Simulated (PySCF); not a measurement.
What revPBE and PBE0 cost for C4H11NSi

C4H11NSi (SMILES C=N[SiH](C)CC) has 17 atoms, and is taken here as neutral and with spin multiplicity 1. An NMR calculation at the PBE0/def2-SVPD level (212 basis functions) finished in 26 s in PySCF, on 1 thread of an Arm Neoverse V1. Every run below took under a minute.

Neighbour distances include: Si–N 1.73 Å, Si–C 1.90 Å, C–N 1.25 Å, C–C 1.52 Å. NMR calculations with field gradients, run with PySCF 2.14.0 (with in-house routines). Settings: density fitting. Hardware for each run: 1 thread of an Arm Neoverse V1.

Method  Basis                      Mean C shielding (ppm)  Mean H shielding (ppm)  HOMO–LUMO gap (eV)  Wall time  Notes
revPBE  pcSseg-1 (164 functions)   135.8                   29.20                   3.68                38 s       also a triplet excitation and fields on a grid
PBE0    def2-SVPD (212 functions)  149.7                   29.29                   6.08                26 s

No ratio is drawn from the two times, since the runs differ in settings.

Each time is the wall time of a single run on a shared host, where other jobs can slow it. The results hold for the settings shown, and need not be converged.
